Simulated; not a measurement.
# The cost of calculations on C4H2ClF3N2

C4H2ClF3N2 (SMILES FC(F)(F)n1cc(Cl)cn1) has 12 atoms, and is taken here as neutral and with spin multiplicity 1. A run at the r²SCAN-D4/def2-SVP level (154 basis functions) finished in 7.5 s, on 2 threads of an Intel Xeon at 2.5 GHz (Skylake/Cascade Lake). Every run below took under ten seconds.

Neighbour distances include: C–Cl 1.70 Å, C–F 1.33 Å, N–N 1.34 Å, C–N 1.31 to 1.41 Å. Single points, run with an electronic-structure code. Each run used 2 threads of an Intel Xeon at 2.5 GHz (Skylake/Cascade Lake).

| Method | Basis | Energy (hartree) | HOMO–LUMO gap (eV) | Wall time | Notes |
| --- | --- | --- | --- | --- | --- |
| r²SCAN-D4 | def2-SVP (154 functions) | −1021.98127 | 5.10 | 7.5 s | no search from other starts |
| HF | STO-3G (56 functions) | −1006.92873 | – | 1.5 s |  |

No cost ratio is given, since the runs differ in settings.

The r²SCAN-D4/def2-SVP run was launched with `dft run input.yaml --threads 2 --pin off --max-ram 5220MiB --events-out events.jsonl --progress --plain --runs-dir runs`.

Times are wall-clock times, each measured once on a host shared with other jobs, which makes it rough. The program was a development build of December 2026, and later builds may differ in speed. Unless noted, its times include a search for a lower state from other starts. The results hold for the settings shown, and need not be converged.
